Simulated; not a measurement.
# The cost of calculations on Si3H7

Si3H7 has 10 atoms, and is taken here with a charge of +1 and with spin multiplicity 1. A run at the CCSD(T)/def2-SVP level (89 basis functions) finished in 3.6 s, on 1 thread of an Arm Neoverse V2. Every run below took under a minute.

Neighbour distances: Si–Si 2.38 Å, Si–H 1.48 to 1.49 Å. Single points, computed with an electronic-structure code. Settings: def2-SVP (89 functions). Each one ran with 1 thread of an Arm Neoverse V2.

| Method | Energy (hartree) | Correlation energy (hartree) | Wall time | Notes |
| --- | --- | --- | --- | --- |
| PBE | −871.61101 | – | 1.8 s |  |
| SVWN5 | −868.53088 | – | 0.97 s |  |
| r²SCAN | −871.99039 | – | 4.5 s |  |
| HF | −870.29719 | – | 0.66 s |  |
| B3LYP | −872.14532 | – | 2.4 s |  |
| PBE0-D4 | −871.70942 | – | 2.1 s |  |
| ωB97M-V | −871.98380 | – | 10 s |  |
| B2PLYP | −871.68206 | – | 3.6 s | 15 frozen orbitals |
| MP2 | −870.57531 | −0.27812 | 0.93 s | 15 frozen orbitals |
| RPA@PBE | −870.85510 | −0.59859 | 3.0 s | 15 frozen orbitals |
| CCSD(T) | −870.65075 | −0.35355 | 3.6 s | 15 frozen orbitals |

At the same numerical settings on the same kind of machine, ωB97M-V took about 5.6 times as long as PBE, B2PLYP about 2.0 times and RPA@PBE about 1.7 times. No ratio to PBE is drawn for MP2 or CCSD(T), because of different settings or a very short run. MP2 gives 79 % of the correlation energy of CCSD(T).

The CCSD(T) run was launched with `dft run input.yaml --threads 1 --pin off --max-ram 3480MiB --events-out events.jsonl --progress --plain --runs-dir runs`.

Each time is the wall time of a single run on a shared host, where other jobs can slow it. The times of the program are those of a development build of December 2026. Unless noted, its times include a search for a lower state from other starts. The results hold for the settings shown, and need not be converged.
